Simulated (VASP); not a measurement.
# Nb4SiSb2: results and run times by method

The system is a crystal of composition Nb4SiSb2. A relaxation of cell and atoms at the r²SCAN level (14 atoms, 6×6×6 k mesh) took 79 min in VASP, with 4 MPI ranks on an Intel Xeon 6975P-C (Granite Rapids).

Starting cell: 14 atoms, space group I4/mcm, edges of 7.729 Å, angles of 95.8°, 95.8° and 142.9°, 18.85 Å³ per atom. Relaxations of cell and atoms, run with VASP 6.6.1. Settings: plane waves to 600 eV with PAW (Nb_sv, Sb, Si); a 6×6×6 k mesh; no spin polarisation. Hardware for each run: 4 MPI ranks on an Intel Xeon 6975P-C (Granite Rapids).

| Method | Relaxed volume (Å³/atom) | Gap (eV) | Wall time |
| --- | --- | --- | --- |
| PBE | 19.25 | none | 28 min |
| r²SCAN | 19.17 | none | 79 min |

No ratio is drawn from the two times, because of possibly different numbers of steps. The cell relaxes to 19.17 Å³ per atom with r²SCAN, against 19.25 with PBE.

The r²SCAN run was launched with `mpirun -np 4 vasp_std > vasp.out`.

Each time is the wall time of a single run on a shared host, where other jobs can slow it. Results belong to these settings; their convergence is not shown here.
